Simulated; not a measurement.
# ZnNH4OCl: results and run times by method

ZnNH4OCl has 8 atoms, and is taken here as neutral and with spin multiplicity 1. A geometry optimisation at the B3LYP-D4/def2-SVP level (97 basis functions) took 49 s, on 2 threads of an Intel Xeon Platinum 8259CL (Cascade Lake). Every run below took under a minute.

Neighbour distances at the start include: Zn–O 1.77 Å, Zn–N 1.90 Å, Cl–H 1.32 Å, O–H 0.97 Å. No bond of normal length joins ZnNH3O and HCl, which come within 2.31 Å. Geometry optimisation, computed with an electronic-structure code. Settings: def2-SVP (97 functions). B3LYP-D4 took 49 s on 2 threads of an Intel Xeon Platinum 8259CL (Cascade Lake). Result: energy −2371.63324 hartree, dipole 6.98 D.

Neighbour distances at the start include: Zn–O 1.78 Å, Zn–N 1.90 Å, Cl–H 1.35 Å, O–H 0.98 Å. No bond of normal length joins ZnNH3O and HCl, which come within 2.24 Å. Geometry optimisation, run with an electronic-structure code. Settings: def2-SVP (97 functions). PBE took 13 s on 2 threads of an AMD EPYC 9R45 (Zen 5). Result: energy −2370.94973 hartree, dipole 4.43 D.

The B3LYP-D4 run was launched with `dft run input.yaml --threads 2 --pin off --max-ram 3072MiB --backend cpu --events-out ev --progress --plain --runs-dir out`.

Times are wall-clock times, each measured once on a host shared with other jobs, which makes it rough. The times of the program are those of a development build of December 2026. Unless noted, its times include a search for a lower state from other starts. The results hold for the settings shown, and need not be converged.
